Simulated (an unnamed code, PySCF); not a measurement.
# Si3NH9O3: results and run times by method

Si3NH9O3 (SMILES N[Si](O)(O[SiH3])O[SiH3]) has 16 atoms, and is taken here as neutral and with spin multiplicity 1. A run at the CCSD(T)/def2-SVP level (155 basis functions) finished in 41 s in the unnamed code, on 4 threads of an Arm Neoverse V1.

Neighbour distances include: Si–O 1.65 to 1.67 Å, Si–N 1.70 Å, Si–H 1.49 Å, O–H 0.96 Å. Single points, computed with the unnamed code. Each run used 4 threads of an Arm Neoverse V1.
- MP2 (def2-TZVPP, 376 functions; 19 frozen orbitals): 13 s; energy −1152.83322 hartree, correlation energy −1.28710 hartree
- CCSD(T) (def2-SVP, 155 functions; 19 frozen orbitals): 41 s; energy −1151.95371 hartree, correlation energy −1.09810 hartree

No ratio is drawn from the two times, since the runs differ in settings.

Another geometry was used too. Neighbour distances include: Si–O 1.62 Å, Si–N 1.72 Å, Si–H 1.46 to 1.47 Å, O–H 0.95 Å. NMR calculation with field gradients, run with PySCF 2.14.0 (with in-house routines). Settings: pcSseg-1 (185 functions); density fitting; PBE0. Result: mean H shielding 27.93 ppm, HOMO–LUMO gap 7.60 eV.

Neighbour distances include: Si–O 1.62 Å, Si–N 1.72 Å, Si–H 1.46 to 1.47 Å, O–H 0.95 Å. Single point, computed with the unnamed code. Settings: def2-SVP (155 functions); no search from other starts. r²SCAN-D4 took 2.7 s on 4 threads of an Arm Neoverse V1. Result: energy −1153.84148 hartree.

The CCSD(T)/def2-SVP run was launched with `dft run input.yaml --threads 4 --pin off --max-ram 7830MiB --events-out events.jsonl --progress --plain --runs-dir runs`.

Each time is the wall time of a single run on a shared host, where other jobs can slow it. The times of the unnamed code are those of a development build of December 2026. Unless noted, its times include a search for a lower state from other starts. The results hold for the settings shown, and need not be converged.
